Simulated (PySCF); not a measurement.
# The cost of calculations on C8H16Si

C8H16Si (SMILES CC12CCC(C[SiH3])(C1)C2) has 25 atoms, and is taken here as neutral and with spin multiplicity 1. An NMR calculation at the PBE0/pcSseg-1 level (240 basis functions) took 55 s in PySCF, on 1 thread of an Arm Neoverse V2. Every run below took under five minutes.

Neighbour distances: Si–C 1.89 Å, C–C 1.50 to 1.55 Å, Si–H 1.50 Å, C–H 1.10 Å. NMR calculations, run with PySCF 2.14.0 (with in-house routines). Settings: pcSseg-1 (240 functions); density fitting. Hardware for each run: 1 thread of an Arm Neoverse V2.
- KT2: 71 s; mean C shielding 143.6 ppm, mean H shielding 29.41 ppm, HOMO–LUMO gap 6.73 eV
- PBE0 (also field gradients): 55 s; mean C shielding 146.5 ppm, mean H shielding 29.59 ppm, HOMO–LUMO gap 8.88 eV

No cost ratio is given, since the runs differ in settings.

Each time is the wall time of a single run on a host shared with other jobs, which makes it rough. Results belong to these settings; their convergence is not shown here.
